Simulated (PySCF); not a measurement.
# The cost of calculations on C3H6F3GeN

C3H6F3GeN (SMILES CN=[CH][GeH2][C](F)(F)F) has 14 atoms, and is taken here as neutral and with spin multiplicity 1. An NMR calculation at the PBE0/pcSseg-1 level (190 basis functions) finished in 29 s in PySCF, on 1 thread of an Intel Xeon 6975P-C (Granite Rapids). Every run below took under a minute.

Neighbour distances include: Ge–C 1.95 to 2.01 Å, C–F 1.34 to 1.35 Å, C–N 1.26 to 1.43 Å, Ge–H 1.49 to 1.50 Å. NMR calculations, computed with PySCF 2.14.0 (with in-house routines). Settings: density fitting.

| Method | Basis | Mean C shielding (ppm) | Mean H shielding (ppm) | HOMO–LUMO gap (eV) | Wall time | Hardware | Notes |
| --- | --- | --- | --- | --- | --- | --- | --- |
| B97-D | pcSseg-1 (190 functions) | 59.5 | 26.92 | 3.97 | 29 s | 1 thread, Intel Xeon 6975P-C (Granite Rapids) | also field gradients and a triplet excitation |
| revPBE | 6-31G (102 functions) | 79.7 | 27.87 | 3.75 | 19 s | 1 thread, AMD EPYC 7B13 (Zen 3) |  |
| PBE0 | pcSseg-1 (190 functions) | 63.7 | 26.79 | 6.35 | 29 s | 1 thread, Intel Xeon 6975P-C (Granite Rapids) | also field gradients and fields on a grid |

No ratio to B97-D/pcSseg-1 is drawn for PBE0/pcSseg-1, since the runs differ in settings.

Each time is the wall time of a single run on a shared host, where other jobs can slow it. Results belong to these settings; their convergence is not shown here.
